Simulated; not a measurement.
# How long does PBE0 take for CH5B2N?

CH5B2N (SMILES BN=BC) has 9 atoms, and is taken here as neutral and with spin multiplicity 3, which need not be its ground state. A run at the PBE0/def2-TZVPD level (193 basis functions) took 11 s, on 2 threads of an Intel Xeon at 2.5 GHz (Skylake/Cascade Lake). Every run below took under a minute.

Neighbour distances: B–N 1.26 to 1.40 Å, B–C 1.53 Å, C–H 1.10 Å, B–H 1.21 Å. Single point, computed with an electronic-structure code. Settings: def2-TZVPD (193 functions); unrestricted. PBE0 took 11 s on 2 threads of an Intel Xeon at 2.5 GHz (Skylake/Cascade Lake). Result: energy −145.32135 hartree.

Another geometry was used too. Neighbour distances: B–N 1.26 to 1.38 Å, B–C 1.54 Å, C–H 1.09 Å, B–H 1.17 to 1.18 Å. Single point, computed with an electronic-structure code. Settings: def2-SVP (81 functions); unrestricted; no search from other starts. r²SCAN-D4 took 2.9 s on 2 threads of an Intel Xeon at 2.5 GHz (Skylake/Cascade Lake). Result: energy −145.26415 hartree.

The PBE0/def2-TZVPD run was launched with `dft run input.yaml --threads 2 --pin off --max-ram 4350MiB --events-out events.jsonl --progress --plain --runs-dir runs`.

Each time is the wall time of a single run on a shared host, where other jobs can slow it. The times of the program are those of a development build of December 2026. Unless noted, its times include a search for a lower state from other starts. Results belong to these settings; their convergence is not shown here.
